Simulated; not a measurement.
SiN2H7F: results and run times by method

SiN2H7F has 11 atoms, and is taken here as neutral and with spin multiplicity 1. A geometry optimisation at the PBE0/6-31G* level (78 basis functions) took 82 s, on 1 thread of an Arm Neoverse V2.

Neighbour distances at the start include: Si–F 1.61 Å, Si–N 1.71 Å, Si–H 1.49 Å, N–H 1.01 Å. No bond of normal length joins SiN2H5F and H2, which come within 2.13 Å. Geometry optimisation, computed with an electronic-structure code. Settings: 6-31G* (78 functions). PBE0 took 82 s on 1 thread of an Arm Neoverse V2. Result: energy −502.76388 hartree, dipole 1.97 D.

Neighbour distances at the start include: Si–F 1.61 Å, Si–N 1.72 to 1.73 Å, Si–H 1.50 Å, N–H 1.02 Å. No bond of normal length joins SiN2H5F and H2, which come within 2.13 Å. Geometry optimisation, run with an electronic-structure code. Settings: 6-31G* (78 functions). PBE-D4 took 73 s on 1 thread of an Arm Neoverse V1. Result: energy −502.72542 hartree, dipole 1.92 D.

The PBE0 run was launched with:
    dft run input.yaml --threads 1 --pin off --max-ram 2048MiB --backend cpu --events-out ev --progress --plain --runs-dir out

Times are wall-clock times, each measured once on a shared host, where other jobs can slow it. The program was a development build of December 2026, and later builds may differ in speed. Unless noted, its times include a search for a lower state from other starts. The results hold for the settings shown, and need not be converged.
